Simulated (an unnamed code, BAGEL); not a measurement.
# Timings for C5H12O: HF and B3LYP

C5H12O (SMILES CC(C)CCO) has 18 atoms, and is taken here as neutral and with spin multiplicity 3, which need not be its ground state. A run at the B3LYP-D4/def2-TZVP level (258 basis functions) needed 19 s in the unnamed code, on 4 threads of an AMD EPYC (Zen 3). Every run below took under a minute.

Neighbour distances: C–O 1.43 Å, C–C 1.52 to 1.53 Å, O–H 0.96 Å, C–H 1.09 to 1.10 Å. Single point with forces, computed with the unnamed code. Settings: def2-TZVP (258 functions); unrestricted. B3LYP-D4 took 19 s on 4 threads of an AMD EPYC (Zen 3). Result: energy −272.86398 hartree, dipole 3.74 D.

Another geometry was used too. Neighbour distances: C–O 1.41 Å, C–C 1.52 to 1.53 Å, O–H 0.96 Å, C–H 1.09 to 1.10 Å. Single point, run with BAGEL 1.2.2. Settings: def2-SVP (144 functions); unrestricted; density fitting with tzvpp-jkfit. HF took 32 s on 1 thread of an Intel Xeon at 2.3 GHz. Result: energy −270.61635 hartree, dipole 4.72 D.

The B3LYP-D4/def2-TZVP run was launched with `dft run input.yaml --threads 4 --pin off --max-ram 11264MiB --backend cpu --events-out ev --progress --plain --runs-dir out`.

Times are wall-clock times, each measured once on a shared host, where other jobs can slow it. The unnamed code was a development build of December 2026, and later builds may differ in speed. Unless noted, its times include a search for a lower state from other starts. The results hold for the settings shown, and need not be converged.
